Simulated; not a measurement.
# The cost of calculations on CH4OSi2

CH4OSi2 has 8 atoms, and is taken here as neutral and with spin multiplicity 1. A run at the CCSD(T)/def2-TZVPP level (202 basis functions) took 83 s, on 2 threads of an Arm Neoverse V1. Every run below took under five minutes.

Neighbour distances include: Si–Si 2.70 Å, Si–C 1.85 to 1.86 Å, C–O 1.31 Å, Si–H 1.51 to 1.71 Å. Single points, run with an electronic-structure code. Settings: def2-TZVPP (202 functions). Each run used 2 threads of an Arm Neoverse V1.

| Method | Energy (hartree) | Correlation energy (hartree) | HOMO–LUMO gap (eV) | Wall time | Notes |
| --- | --- | --- | --- | --- | --- |
| PBE-D4 | −694.25005 | – | – | 2.8 s |  |
| r²SCAN-D4 | −694.54984 | – | – | 7.0 s |  |
| B3LYP-D4 | −694.71584 | – | – | 3.8 s |  |
| PBE0-D4 | −694.29449 | – | 3.88 | 4.3 s |  |
| ωB97M-V | −694.57452 | – | – | 13 s |  |
| CCSD(T) | −693.54261 | −0.70191 | – | 83 s | 12 frozen orbitals |

With matching settings and hardware, r²SCAN-D4 took about 2.5 times as long as PBE-D4, ωB97M-V about 4.6 times and CCSD(T) about 29 times.

The CCSD(T) run was launched with `dft run in.yaml --threads 2 --pin off --events-out ev --progress --plain --max-ram 4352MiB`.

Times are wall-clock times, each measured once on a host shared with other jobs, which makes it rough. The times of the program are those of a development build of December 2026. Unless noted, its times include a search for a lower state from other starts. The results hold for the settings shown, and need not be converged.
